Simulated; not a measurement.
# Timings for C6H8N2: r²SCAN, CCSD(T) and more

C6H8N2 (SMILES C=Cc1cccn1N) has 16 atoms, and is taken here as neutral and with spin multiplicity 1. A run at the CCSD(T)/def2-SVP level (152 basis functions) took 3.6 min, on 2 threads of an AMD EPYC (Zen 3). Every run below took under five minutes.

Neighbour distances include: N–N 1.39 Å, C–N 1.37 to 1.39 Å, C–C 1.35 to 1.45 Å, N–H 1.02 Å. Single points, computed with an electronic-structure code. Each run used 2 threads of an AMD EPYC (Zen 3).

| Method | Basis | Energy (hartree) | Correlation energy (hartree) | Wall time | Notes |
| --- | --- | --- | --- | --- | --- |
| MP2 | def2-TZVPP (360 functions) | −342.18986 | −1.37647 | 64 s | 8 frozen orbitals |
| CCSD(T) | def2-SVP (152 functions) | −341.66476 | −1.22742 | 3.6 min | 8 frozen orbitals |

No cost ratio is given, since the runs differ in settings.

Another geometry was used too. Neighbour distances include: N–N 1.39 Å, C–N 1.36 to 1.37 Å, C–C 1.33 to 1.44 Å, N–H 1.02 Å. Single point, computed with an electronic-structure code. Settings: def2-SVP (152 functions); no search from other starts. r²SCAN-D4 took 13 s on 2 threads of an AMD EPYC (Zen 3). Result: energy −342.44434 hartree, HOMO–LUMO gap 3.83 eV.

The CCSD(T)/def2-SVP run was launched with `dft run input.yaml --threads 2 --pin off --max-ram 5220MiB --events-out events.jsonl --progress --plain --runs-dir runs`.

Each time is the wall time of a single run on a shared host, where other jobs can slow it. The program was a development build of December 2026, and later builds may differ in speed. Unless noted, its times include a search for a lower state from other starts. The results hold for the settings shown, and need not be converged.
